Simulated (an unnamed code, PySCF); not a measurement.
# CH8NSi2 at 3 levels of theory: results, times and hardware

CH8NSi2 (SMILES C=[N+]([SiH3])[SiH3]) has 12 atoms, and is taken here with a charge of +1 and with spin multiplicity 1.

Neighbour distances: Si–N 1.86 Å, C–N 1.26 Å, Si–H 1.46 Å, C–H 1.08 Å. Single points, run with the unnamed code. Hardware for each run: 2 threads of an Arm Neoverse V1.

| Method | Basis | Energy (hartree) | Wall time | Notes |
| --- | --- | --- | --- | --- |
| r²SCAN-D4 | def2-SVP (104 functions) | −676.02521 | 2.0 s | no search from other starts |
| HF | STO-3G (36 functions) | −666.88721 | 0.16 s |  |

No cost ratio is given, since the runs differ in settings.

Neighbour distances: Si–N 1.86 Å, C–N 1.26 Å, Si–H 1.46 Å, C–H 1.08 Å. Single point, computed with PySCF 2.14.0 (with in-house routines). Settings: def2-TZVP (184 functions); density fitting; B3LYP-D3(BJ). Result: energy −676.52442 hartree, HOMO–LUMO gap 7.24 eV.

The r²SCAN-D4/def2-SVP run was launched with `dft run input.yaml --threads 2 --pin off --max-ram 4350MiB --events-out events.jsonl --progress --plain --runs-dir runs`.

Times are wall-clock times, each measured once on a shared host, where other jobs can slow it. The times of the unnamed code are those of a development build of December 2026. Unless noted, its times include a search for a lower state from other starts. The results hold for the settings shown, and need not be converged.
